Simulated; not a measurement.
# The cost of calculations on B5P6H18

B5P6H18 has 29 atoms, and is taken here as neutral and with spin multiplicity 2. A run at the PBE0-D4/def2-SVP level (268 basis functions) needed 43 s, on 4 threads of an Arm Neoverse V1. Every run below took under a minute.

Neighbour distances: B–P 1.94 to 1.99 Å, P–H 1.42 to 1.43 Å, B–H 1.22 to 1.23 Å. Single points, computed with an electronic-structure code. Settings: def2-SVP (268 functions); unrestricted; no search from other starts. Each run used 4 threads of an Arm Neoverse V1.

| Method | Energy (hartree) | Wall time | Notes |
| --- | --- | --- | --- |
| PBE-D4 | −2181.36446 | 19 s | started from an earlier run |
| revPBE-D4 | −2182.20442 | 19 s | started from an earlier run |
| PBE0-D4 | −2181.60104 | 43 s |  |

No ratio to PBE-D4 is drawn for PBE0-D4, since the runs differ in settings.

The PBE0-D4 run was launched with `dft run in.yaml --threads 4 --pin off --events-out ev --progress --plain --max-ram 6963MiB`.

Each time is the wall time of a single run on a host shared with other jobs, which makes it rough. The program was a development build of December 2026, and later builds may differ in speed. The results hold for the settings shown, and need not be converged.
